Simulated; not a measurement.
What LDA and CCSD(T) cost for C2H2ClFSn

C2H2ClFSn (SMILES C#[C][SnH]([F])[Cl]) has 7 atoms, and is taken here as neutral and with spin multiplicity 1. A run at the CCSD(T)/def2-TZVPP level (213 basis functions) needed 71 s, on 4 threads of an Intel Xeon Platinum 8259CL (Cascade Lake). Every run below took under five minutes.

Neighbour distances include: Sn–Cl 2.30 Å, Sn–F 1.91 Å, Sn–C 2.06 Å, C–C 1.20 Å. Single points, run with an electronic-structure code. Settings: core potential. Each one ran with 4 threads of an Intel Xeon Platinum 8259CL (Cascade Lake).

Method      Basis                       Energy (hartree)  Correlation energy (hartree)  HOMO–LUMO gap (eV)  Dipole (D)  Wall time  Notes
LDA         def2-TZVPP (213 functions)  −848.66478        –                             5.34                –           1.0 s
revPBE-D4   def2-TZVPP (213 functions)  −851.76704        –                             5.48                –           1.4 s
B97M-V      def2-TZVPP (213 functions)  −851.70043        –                             5.99                –           5.0 s
r²SCAN-D4   def2-TZVPP (213 functions)  −851.81180        –                             5.98                3.13        3.2 s      also forces
HSE06-D4    def2-TZVPP (213 functions)  −851.49441        –                             6.89                –           2.8 s
PBE0-D4     def2-TZVPP (213 functions)  −851.51239        –                             7.67                –           2.4 s
r²SCANh-D4  def2-TZVPP (213 functions)  −851.78826        –                             6.79                –           3.5 s
PBE-QIDH    def2-TZVPP (213 functions)  −851.20614        –                             –                   –           4.5 s      12 frozen orbitals
MP2         def2-QZVPP (383 functions)  −850.64289        −1.32900                      –                   –           12 s       12 frozen orbitals
RPA@PBE     def2-TZVPP (213 functions)  −850.82014        −1.59774                      –                   –           3.5 s      12 frozen orbitals
CCSD(T)     def2-TZVPP (213 functions)  −850.40327        −1.11304                      –                   –           71 s       12 frozen orbitals

On like hardware and at like settings, PBE-QIDH/def2-TZVPP took about 4.5 times as long as LDA/def2-TZVPP, RPA@PBE/def2-TZVPP about 3.5 times and CCSD(T)/def2-TZVPP about 71 times. No ratio to LDA/def2-TZVPP is drawn for r²SCAN-D4/def2-TZVPP or MP2/def2-QZVPP, since the runs differ in settings.

The CCSD(T)/def2-TZVPP run was launched with:
    dft run in.yaml --threads 4 --pin off --events-out ev --progress --plain --max-ram 10444MiB

Times are wall-clock times, each measured once on a shared host, where other jobs can slow it. The program was a development build of December 2026, and later builds may differ in speed. Unless noted, its times include a search for a lower state from other starts. The results hold for the settings shown, and need not be converged.
